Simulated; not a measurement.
# The cost of calculations on C4H7F3Si

C4H7F3Si (SMILES C=C[SiH2]CC(F)(F)F) has 15 atoms, and is taken here as neutral and with spin multiplicity 1. A run at the CCSD(T)/def2-SVP level (151 basis functions) finished in 51 s, on 4 threads of an Arm Neoverse V1. Every run below took under a minute.

Neighbour distances include: Si–C 1.87 to 1.91 Å, C–F 1.35 Å, C–C 1.34 to 1.51 Å, Si–H 1.49 Å. Single points, run with an electronic-structure code. Each one ran with 4 threads of an Arm Neoverse V1.

| Method | Basis | Energy (hartree) | Correlation energy (hartree) | HOMO–LUMO gap (eV) | Dipole (D) | Wall time | Notes |
| --- | --- | --- | --- | --- | --- | --- | --- |
| PBE0 | def2-SVPD (229 functions) | −744.65995 | – | 7.45 | 2.30 | 7.8 s | also forces |
| MP2 | def2-TZVPP (357 functions) | −744.52295 | −1.51764 | – | – | 11 s | 12 frozen orbitals |
| CCSD(T) | def2-SVP (151 functions) | −743.63356 | −1.27850 | – | – | 51 s | 12 frozen orbitals |

No ratio to PBE0/def2-SVPD is drawn for MP2/def2-TZVPP or CCSD(T)/def2-SVP, since the runs differ in settings.

Another geometry was used too. Neighbour distances include: Si–C 1.88 to 1.92 Å, C–F 1.35 Å, C–C 1.32 to 1.49 Å, Si–H 1.46 to 1.47 Å. Single point, computed with an electronic-structure code. Settings: def2-SVP (151 functions); no search from other starts. r²SCAN-D4 took 2.3 s on 4 threads of an Arm Neoverse V1. Result: energy −744.97232 hartree.

The CCSD(T)/def2-SVP run was launched with `dft run input.yaml --threads 4 --pin off --max-ram 7830MiB --events-out events.jsonl --progress --plain --runs-dir runs`.

Each time is the wall time of a single run on a shared host, where other jobs can slow it. The program was a development build of December 2026, and later builds may differ in speed. Unless noted, its times include a search for a lower state from other starts. The results hold for the settings shown, and need not be converged.
